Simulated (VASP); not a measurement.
# TcRh: results and run times by method

The system is a crystal of composition TcRh. A run at the r²SCAN level (2 atoms, 6×6×3 k mesh) needed 35 s in VASP, with 1 MPI rank on an AMD EPYC 7R13 (Zen 3). Every run below took under a minute.

Cell: 2 atoms, space group P-6m2, edges of 2.722, 2.722 and 4.331 Å, angles of 90°, 90° and 120°, 13.90 Å³ per atom. Single points with forces and stress, computed with VASP 6.6.1. Settings: no spin polarisation.
- LDA (plane waves to 500 eV with PAW (Rh_pv, Tc_pv); 11×11×6 mesh; also fields on a grid): 15 s with 1 MPI rank on an AMD EPYC (Zen 5); no gap, pressure −10.5 GPa
- PBEsol (plane waves to 500 eV with PAW (Rh_pv, Tc_pv); 14×14×8 mesh): 52 s with 1 MPI rank on an Intel Xeon Platinum 8481C (Sapphire Rapids); no gap, pressure −5.6 GPa
- r²SCAN (plane waves to 550 eV with PAW (Rh_pv, Tc_pv); 6×6×3 mesh): 35 s with 1 MPI rank on an AMD EPYC 7R13 (Zen 3); no gap, pressure 0.4 GPa

No ratio to LDA is drawn for r²SCAN, since the runs differ in hardware and settings. The time of r²SCAN includes a first step with PBE, which took 7.4 s.

Each step of the r²SCAN run was launched with `mpirun -np 1 vasp_std > vasp.out`.

Each time is the wall time of a single run on a shared host, where other jobs can slow it. The 6×6×3 mesh is coarse, and a denser one would cost more. The results hold for the settings shown, and need not be converged.
